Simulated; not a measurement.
# C2H10N2Zr at 2 levels of theory: results, times and hardware

C2H10N2Zr has 15 atoms, and is taken here as neutral and with spin multiplicity 3, which need not be its ground state. A run at the PBE0/def2-SVPD level (194 basis functions) took 41 s, on 2 threads of an Arm Neoverse V2. Every run below took under a minute.

Neighbour distances: Zr–N 2.03 Å, Zr–C 2.24 Å, N–H 1.02 Å, C–H 1.11 Å. Single point, computed with an electronic-structure code. Settings: def2-SVPD (194 functions); unrestricted; core potential. PBE0 took 41 s on 2 threads of an Arm Neoverse V2. Result: energy −238.31590 hartree.

Another geometry was used too. Neighbour distances: Zr–N 2.04 Å, Zr–C 2.24 Å, N–H 1.02 Å, C–H 1.11 Å. Single point, run with an electronic-structure code. Settings: def2-SVP (137 functions); unrestricted; no search from other starts; core potential. r²SCAN-D4 took 35 s on 2 threads of an Arm Neoverse V2. Result: energy −238.45530 hartree.

The PBE0/def2-SVPD run was launched with `dft run input.yaml --threads 2 --pin off --max-ram 6090MiB --events-out events.jsonl --progress --plain --runs-dir runs`.

Each time is the wall time of a single run on a host shared with other jobs, which makes it rough. The times of the program are those of a development build of December 2026. Unless noted, its times include a search for a lower state from other starts. The results hold for the settings shown, and need not be converged.
